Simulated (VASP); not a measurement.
# Timings for SrCa: PBEsol and r²SCAN

The system is a crystal of composition SrCa. A relaxation of cell and atoms at the r²SCAN level (2 atoms, 6×6×6 k mesh) needed 64 min in VASP, with 1 MPI rank on an Intel Xeon Platinum 8375C (Ice Lake).

Starting cell: 2 atoms, space group R-3m, edges of 7.146 Å, angles of 33.6°, 49.86 Å³ per atom. Relaxations of cell and atoms, computed with VASP 6.6.1. Settings: no spin polarisation.
- PBEsol (plane waves to 500 eV with PAW (Ca_sv, Sr_sv); 7×7×7 mesh): 6.3 min with 1 MPI rank on an AMD EPYC (Zen 5); relaxed volume 46.25 Å³/atom, no gap
- r²SCAN (plane waves to 550 eV with PAW (Ca_sv, Sr_sv); 6×6×6 mesh): 64 min with 1 MPI rank on an Intel Xeon Platinum 8375C (Ice Lake); relaxed volume 49.41 Å³/atom, no gap

No ratio is drawn from the two times, since the runs differ in hardware and settings. The time of r²SCAN includes a first relaxation with PBE, which took 12 min.

Each step of the r²SCAN run was launched with `mpirun -np 1 vasp_std > vasp.out`.

Times are wall-clock times, each measured once on a shared host, where other jobs can slow it. Results belong to these settings; their convergence is not shown here.
